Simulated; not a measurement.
# The cost of calculations on MgTe2

The system is a crystal of composition MgTe2. A relaxation of cell and atoms at the r²SCAN+rVV10 level (6 atoms, 6×6×2 k mesh) finished in 30 s, on 2 threads of an AMD EPYC 9R45 (Zen 5). Every run below took under a minute.

Starting cell: 6 atoms, space group P6_3mc, edges of 4.364, 4.364 and 10.336 Å, angles of 90°, 90° and 120°, 28.41 Å³ per atom. Relaxation of cell and atoms, run with an electronic-structure code. Settings: plane waves to 500 eV with PAW; a 6×6×2 k mesh; no spin polarisation. r²SCAN+rVV10 took 30 s on 2 threads of an AMD EPYC 9R45 (Zen 5). Result: relaxed volume 29.01 Å³/atom, no gap.

Starting cell: 6 atoms, space group P6_3mc, edges of 3.942, 3.942 and 13.231 Å, angles of 90°, 90° and 120°, 29.67 Å³ per atom. Relaxation of cell and atoms, run with an electronic-structure code. Further output: fields on a grid. Settings: plane waves to 420 eV with PAW; a 6×6×2 k mesh; no spin polarisation. PBEsol took 28 s on 2 threads of an AMD EPYC 9R45 (Zen 5). Result: relaxed volume 28.41 Å³/atom, no gap.

The r²SCAN+rVV10 run was launched with `dft run input.yaml --threads 2 --pin off --max-ram 2211MiB --backend cpu --events-out ev --progress --plain --runs-dir out`.

Each time is the wall time of a single run on a shared host, where other jobs can slow it. The times of the program are those of a development build of December 2026. The results hold for the settings shown, and need not be converged.
